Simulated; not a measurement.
# Timings for CH3ClF2Si: HF and r²SCAN

CH3ClF2Si has 8 atoms, and is taken here as neutral and with spin multiplicity 1. A run at the r²SCAN-D4/def2-SVP level (93 basis functions) finished in 2.9 s, on 1 thread of an Intel Xeon Platinum 8259CL (Cascade Lake). Every run below took under ten seconds.

Neighbour distances: Si–Cl 2.04 Å, Si–F 1.64 Å, C–F 1.37 Å, C–H 1.09 Å. No bond of normal length joins CH3F and SiClF, which come within 2.58 Å. Single points, computed with an electronic-structure code. Each one ran with 1 thread of an Intel Xeon Platinum 8259CL (Cascade Lake).

| Method | Basis | Energy (hartree) | HOMO–LUMO gap (eV) | Wall time | Notes |
| --- | --- | --- | --- | --- | --- |
| r²SCAN-D4 | def2-SVP (93 functions) | −988.75720 | 4.02 | 2.9 s | no search from other starts |
| HF | STO-3G (36 functions) | −975.43837 | – | 0.34 s |  |

No cost ratio is given, since the runs differ in settings.

The r²SCAN-D4/def2-SVP run was launched with `dft run input.yaml --threads 1 --pin off --max-ram 2610MiB --events-out events.jsonl --progress --plain --runs-dir runs`.

Times are wall-clock times, each measured once on a host shared with other jobs, which makes it rough. The program was a development build of December 2026, and later builds may differ in speed. Unless noted, its times include a search for a lower state from other starts. The results hold for the settings shown, and need not be converged.
